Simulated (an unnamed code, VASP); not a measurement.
# How long does r²SCAN take for MoH2?

The system is a crystal of composition MoH2. A run at the r²SCAN level (3 atoms, 18×18×18 k mesh) took 26 s in the unnamed code, on 1 thread of an Intel Xeon 6975P-C (Granite Rapids).

Cell: 3 atoms, space group Fm-3m, edges of 3.118 Å, angles of 60°, 7.15 Å³ per atom. Single points with forces, stress, bands on a path, DOS, Bader charges, populations and fields on a grid, run with the unnamed code. Settings: an 18×18×18 k mesh; no spin polarisation. Hardware for each run: 1 thread of an Intel Xeon 6975P-C (Granite Rapids).

| Method | Basis | Gap (eV) | Pressure (GPa) | Wall time |
| --- | --- | --- | --- | --- |
| LDA | PAW, 420 eV | none | −9.2 | 15 s |
| PBE | PAW, 420 eV | none | 0.0 | 21 s |
| r²SCAN | PAW, 500 eV | none | −2.3 | 26 s |

No ratio to PBE is drawn for r²SCAN, since the runs differ in settings.

Starting cell: 3 atoms, space group Fm-3m, edges of 3.129 Å, angles of 60°, 7.22 Å³ per atom. Relaxation of cell and atoms, run with VASP 6.6.1. Settings: plane waves to 550 eV with PAW (H, Mo_sv); a 16×16×16 k mesh; no spin polarisation. Result: relaxed volume 7.09 Å³/atom, no gap.

The r²SCAN (unnamed code) run was launched with `dft run input.yaml --threads 1 --pin off --max-ram 2560MiB --backend cpu --events-out ev --progress --plain --runs-dir out`.

Times are wall-clock times, each measured once on a shared host, where other jobs can slow it. The times of the unnamed code are those of a development build of December 2026. Results belong to these settings; their convergence is not shown here.
